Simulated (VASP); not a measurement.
# Timings for TaAl2F: PBE and r²SCAN

The system is a crystal of composition TaAl2F. A run at the r²SCAN level (8 atoms, 6×6×8 k mesh) took 22 min in VASP, with 1 MPI rank on an AMD EPYC (Zen 5).

Cell: 8 atoms, space group Cmcm, edges of 5.625, 5.625 and 4.397 Å, angles of 90°, 90° and 100.5°, 17.10 Å³ per atom. Single points with forces and stress, computed with VASP 6.6.1. Settings: a 6×6×8 k mesh; no spin polarisation.
- PBE (plane waves to 600 eV with PAW (Al, F, Ta_pv)): 9.5 min with 1 MPI rank on an AMD EPYC (Zen 3); no gap, pressure −0.1 GPa, largest force 0.007 eV/Å
- r²SCAN (plane waves to 660 eV with PAW (Al, F, Ta_pv); also fields on a grid): 22 min with 1 MPI rank on an AMD EPYC (Zen 5); no gap, pressure −2.7 GPa, largest force 0.218 eV/Å

No ratio is drawn from the two times, since the runs differ in hardware and settings. The time of r²SCAN includes a first step with PBE, which took 5.4 min.

Each step of the r²SCAN run was launched with `mpirun -np 1 vasp_std > vasp.out`.

Each time is the wall time of a single run on a host shared with other jobs, which makes it rough. The results hold for the settings shown, and need not be converged.
